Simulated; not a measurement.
# How long does CCSD(T) take for CH4ClNOSi?

CH4ClNOSi has 9 atoms, and is taken here as neutral and with spin multiplicity 1. A run at the CCSD(T)/def2-TZVPP level (233 basis functions) took 1.7 min, on 4 threads of an Arm Neoverse V1. Every run below took under five minutes.

Neighbour distances include: Si–Cl 2.15 Å, Si–N 1.99 Å, C–O 1.32 Å, C–N 1.32 Å. Single points, computed with an electronic-structure code. Each run used 4 threads of an Arm Neoverse V1.

| Method | Basis | Energy (hartree) | Correlation energy (hartree) | HOMO–LUMO gap (eV) | Dipole (D) | Wall time | Notes |
| --- | --- | --- | --- | --- | --- | --- | --- |
| LDA | def2-TZVPP (233 functions) | −916.29475 | – | 2.88 | – | 1.2 s |  |
| revPBE-D4 | def2-TZVPP (233 functions) | −920.10803 | – | 2.95 | – | 1.9 s |  |
| B97M-V | def2-TZVPP (233 functions) | −920.04915 | – | 3.32 | – | 8.0 s |  |
| r²SCAN-D4 | def2-TZVPP (233 functions) | −920.13015 | – | 3.23 | 3.44 | 4.3 s | also forces |
| HSE06-D4 | def2-TZVPP (233 functions) | −919.79526 | – | 3.95 | – | 2.9 s |  |
| PBE0-D4 | def2-TZVPP (233 functions) | −919.81771 | – | 4.71 | – | 2.7 s |  |
| ωB97X-V | def2-TZVPP (233 functions) | −920.09570 | – | 8.80 | – | 7.0 s |  |
| B2PLYP | def2-TZVPP (233 functions) | −919.89416 | – | – | – | 4.7 s | 13 frozen orbitals |
| MP2 | def2-QZVPP (431 functions) | −919.03447 | −0.98837 | – | – | 18 s | 13 frozen orbitals |
| RPA@PBE | def2-TZVPP (233 functions) | −919.42932 | −1.48198 | – | – | 4.4 s | 13 frozen orbitals |
| CCSD(T) | def2-TZVPP (233 functions) | −919.01360 | −0.99675 | – | – | 1.7 min | 13 frozen orbitals |

On like hardware and at like settings, B2PLYP/def2-TZVPP took about 3.9 times as long as LDA/def2-TZVPP, RPA@PBE/def2-TZVPP about 3.6 times and CCSD(T)/def2-TZVPP about 83 times. No ratio to LDA/def2-TZVPP is drawn for r²SCAN-D4/def2-TZVPP or MP2/def2-QZVPP, since the runs differ in settings.

The CCSD(T)/def2-TZVPP run was launched with `dft run in.yaml --threads 4 --pin off --events-out ev --progress --plain --max-ram 10444MiB`.

Times are wall-clock times, each measured once on a shared host, where other jobs can slow it. The times of the program are those of a development build of December 2026. Unless noted, its times include a search for a lower state from other starts. The results hold for the settings shown, and need not be converged.
